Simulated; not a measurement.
The cost of calculations on C2H2FIn

C2H2FIn has 6 atoms, and is taken here as neutral and with spin multiplicity 1. A run at the r²SCAN-D4/def2-SVP level (78 basis functions) finished in 4.2 s, on 1 thread of an Intel Xeon at 2.5 GHz (Skylake/Cascade Lake). Every run below took under ten seconds.

Neighbour distances include: In–F 2.46 Å, In–C 2.33 Å, C–F 1.51 Å, C–C 1.32 Å. Single points, run with an electronic-structure code. Each one ran with 1 thread of an Intel Xeon at 2.5 GHz (Skylake/Cascade Lake).

Method     Basis                    Energy (hartree)  Wall time  Notes
r²SCAN-D4  def2-SVP (78 functions)  −367.18406        4.2 s      no search from other starts; core potential
HF         STO-3G (44 functions)    −5856.77490       1.8 s

No cost ratio is given, since the runs differ in settings.

The r²SCAN-D4/def2-SVP run was launched with:
    dft run input.yaml --threads 1 --pin off --max-ram 2610MiB --events-out events.jsonl --progress --plain --runs-dir runs

Times are wall-clock times, each measured once on a shared host, where other jobs can slow it. The times of the program are those of a development build of December 2026. Unless noted, its times include a search for a lower state from other starts. The results hold for the settings shown, and need not be converged.
